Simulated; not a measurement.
# CH3BNS: results and run times by method

CH3BNS has 7 atoms, and is taken here with a charge of −1 and with spin multiplicity 1. A run at the CCSD(T)/def2-TZVPPD level (213 basis functions) took 94 s, on 2 threads of an Arm Neoverse V2. Every run below took under five minutes.

Neighbour distances include: N–S 1.94 Å, C–S 1.67 Å, B–S 1.88 Å, B–N 1.32 Å. Single points, computed with an electronic-structure code. Settings: def2-TZVPPD (213 functions). Hardware for each run: 2 threads of an Arm Neoverse V2.

| Method | Energy (hartree) | Correlation energy (hartree) | HOMO–LUMO gap (eV) | Wall time | Notes |
| --- | --- | --- | --- | --- | --- |
| PBE-D4 | −517.41900 | – | – | 2.8 s |  |
| r²SCAN-D4 | −517.63673 | – | – | 6.0 s |  |
| B3LYP-D4 | −517.76553 | – | – | 4.4 s |  |
| PBE0-D4 | −517.44679 | – | 3.89 | 4.2 s |  |
| ωB97M-V | −517.65599 | – | – | 14 s |  |
| CCSD(T) | −516.99463 | −0.74866 | – | 94 s | 8 frozen orbitals |

At the same numerical settings on the same kind of machine, r²SCAN-D4 took about 2.2 times as long as PBE-D4, ωB97M-V about 4.9 times and CCSD(T) about 34 times.

The CCSD(T) run was launched with `dft run in.yaml --threads 2 --pin off --events-out ev --progress --plain --max-ram 4352MiB`.

Each time is the wall time of a single run on a shared host, where other jobs can slow it. The times of the program are those of a development build of December 2026. Unless noted, its times include a search for a lower state from other starts. Results belong to these settings; their convergence is not shown here.
